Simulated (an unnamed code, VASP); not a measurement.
# What HSE06 cost for Mg3Cd5O8

The system is a periodic cell of composition Mg3Cd5O8. A run at the HSE06 level (128 atoms, 1×1×1 k mesh) finished in 99 s in the unnamed code, on one NVIDIA GB300 GPU and 8 threads of an Arm Neoverse V2.

Cell: 128 atoms, space group P1, edges of 12.838 Å, angles of 60°, 11.69 Å³ per atom. Single point with forces, populations and analysis of states, computed with the unnamed code. Settings: plane waves to 420 eV with PAW; a 1×1×1 k mesh; no spin polarisation. HSE06 took 99 s on one NVIDIA GB300 GPU and 8 threads of an Arm Neoverse V2. Result: gap 1.62 eV, largest force 0.157 eV/Å.

The cell is the same as above. Single point with forces and stress, computed with VASP 6.6.1. Settings: plane waves to 700 eV with PAW (Cd, Mg, O); a 1×1×1 shifted k mesh; no spin polarisation; symmetry off. PBEsol result: gap 1.46 eV, pressure 0.9 GPa, largest force 0.111 eV/Å.

The HSE06 run was launched with `dft run in.yaml --threads 8 --pin off --max-ram 118750MiB --runs-dir r --events-out ev --progress --plain --backend cuda --devices 0,`.

Each time is the wall time of a single run on a shared host, where other jobs can slow it. Other jobs may have used the GPU too. The unnamed code was a development build of December 2026, and later builds may differ in speed. Gaps are read on the k mesh, which can miss the band edges. The results hold for the settings shown, and need not be converged.
